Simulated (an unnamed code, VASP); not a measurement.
# Timings for MgCdS2: PBE, G₀W₀@PBEsol and more

The system is a crystal of composition MgCdS2. A run at the G₀W₀@PBEsol level (4 atoms, 4×4×2 k mesh) took 4.0 min in VASP, with 4 MPI ranks on an Intel Xeon Platinum 8488C (Sapphire Rapids).

Cell: 4 atoms, space group P4/mmm, edges of 3.808, 3.808 and 5.386 Å, angles of 90°, 19.52 Å³ per atom. Single points, run with VASP 6.6.1. Settings: no spin polarisation.

| Method | Basis | k mesh | Gap (eV) | Pressure (GPa) | Wall time | Hardware | Notes |
| --- | --- | --- | --- | --- | --- | --- | --- |
| PBE | PAW (Cd, Mg, S), 520 eV | 6×6×4 | 0.23 | 0.0 | 23 s | 1 MPI rank, AMD EPYC 9R45 (Zen 5) | also forces, stress and fields on a grid |
| r²SCAN | PAW (Cd, Mg, S), 660 eV | 7×7×5 | 1.27 | −1.5 | 1.9 min | 1 MPI rank, Intel Xeon | also forces and stress |
| HSE06 | PAW (Cd, Mg, S), 520 eV | 4×4×2 | 1.21 | −1.5 | 8.6 min | 1 MPI rank, Intel Xeon | also forces and stress |
| G₀W₀@PBEsol | PAW (Cd_GW, Mg_GW, S_GW), 500 eV | 4×4×2 | 0.93 | – | 4.0 min | 4 MPI ranks, Intel Xeon Platinum 8488C (Sapphire Rapids) | 338 bands; screening to 150 eV; PRECFOCK = Fast |
| evGW₀@PBEsol | PAW (Cd_GW, Mg_GW, S_GW), 500 eV | 4×4×2 | 1.09 | – | 12 min | 4 MPI ranks, Intel Xeon Platinum 8488C (Sapphire Rapids) | 338 bands; screening to 150 eV; 4 iterations; PRECFOCK = Fast |

No ratio to PBE is drawn for the higher levels, since the runs differ in hardware and settings. The 0.93 eV of G₀W₀@PBEsol is a quasiparticle gap; its starting point has 0.09 eV. The times of r²SCAN and HSE06 include a first step with PBE, which took 34 s and 12 s. Of the 12 min for evGW₀@PBEsol, the GW step itself took 12 min.

The starting cell is the same as above. Relaxations of cell and atoms, run with the unnamed code. Settings: plane waves to 420 eV with PAW; no spin polarisation.

| Method | k mesh | Relaxed volume (Å³/atom) | Gap (eV) |
| --- | --- | --- | --- |
| PBE | 6×6×4 | 19.49 | 0.24 |
| HSE06 | 4×4×4 | 19.12 | 1.21 |

Starting cell: 4 atoms, space group P4/mmm, edges of 3.806, 3.806 and 5.383 Å, angles of 90°, 19.49 Å³ per atom. Relaxations of cell and atoms, computed with the unnamed code. Settings: a 6×6×4 k mesh; no spin polarisation. Hardware for each run: 2 threads of an Arm Neoverse V2.

| Method | Basis | Relaxed volume (Å³/atom) | Gap (eV) |
| --- | --- | --- | --- |
| LDA | PAW, 420 eV | 18.15 | none |
| r²SCAN | PAW, 500 eV | 19.15 | 0.73 |

Each step of the G₀W₀@PBEsol run was launched with `mpirun -np 4 vasp_std > vasp.out`.

Times are wall-clock times, each measured once on a shared host, where other jobs can slow it. Gaps are read on the k mesh, which can miss the band edges. The results hold for the settings shown, and need not be converged.
